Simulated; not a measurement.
# How long does r²SCAN take for B2SiNH3?

B2SiNH3 (SMILES [BH2-]=B[N+]#[SiH]) has 7 atoms, and is taken here as neutral and with spin multiplicity 1. A run at the r²SCAN-D4/def2-SVP level (75 basis functions) took 1.9 s, on 1 thread of an Arm Neoverse V1. Every run below took under ten seconds.

Neighbour distances include: Si–N 1.70 Å, B–N 1.27 Å, B–B 1.60 Å, Si–H 1.49 Å. Single points, run with an electronic-structure code. Each run used 1 thread of an Arm Neoverse V1.
- r²SCAN-D4 (def2-SVP, 75 functions; no search from other starts): 1.9 s; energy −395.42701 hartree
- HF (STO-3G, 27 functions): 0.14 s; energy −389.79054 hartree

No ratio is drawn from the two times, since the runs differ in settings.

The r²SCAN-D4/def2-SVP run was launched with `dft run input.yaml --threads 1 --pin off --max-ram 2610MiB --events-out events.jsonl --progress --plain --runs-dir runs`.

Times are wall-clock times, each measured once on a shared host, where other jobs can slow it. The program was a development build of December 2026, and later builds may differ in speed. Unless noted, its times include a search for a lower state from other starts. The results hold for the settings shown, and need not be converged.
